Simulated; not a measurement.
AlSi2H4F at 2 levels of theory: results, times and hardware

AlSi2H4F (SMILES [F][AlH2-][Si+]=[SiH2]) has 8 atoms, and is taken here as neutral and with spin multiplicity 3, which need not be its ground state. A run at the r²SCAN-D4/def2-SVP level (88 basis functions) needed 9.3 s, on 1 thread of an Intel Xeon at 2.5 GHz (Skylake/Cascade Lake).

Neighbour distances include: Si–Si 2.23 Å, Al–Si 2.51 Å, Al–F 1.66 Å, Si–H 1.48 to 1.49 Å. Single points, computed with an electronic-structure code. Settings: unrestricted. Hardware for each run: 1 thread of an Intel Xeon at 2.5 GHz (Skylake/Cascade Lake).

Method     Basis                    Energy (hartree)  Wall time  Notes
r²SCAN-D4  def2-SVP (88 functions)  −923.13174        9.3 s      no search from other starts
HF         STO-3G (36 functions)    −910.46161        1.9 s

No ratio is drawn from the two times, since the runs differ in settings.

The r²SCAN-D4/def2-SVP run was launched with:
    dft run input.yaml --threads 1 --pin off --max-ram 2610MiB --events-out events.jsonl --progress --plain --runs-dir runs

Times are wall-clock times, each measured once on a host shared with other jobs, which makes it rough. The times of the program are those of a development build of December 2026. Unless noted, its times include a search for a lower state from other starts. Results belong to these settings; their convergence is not shown here.
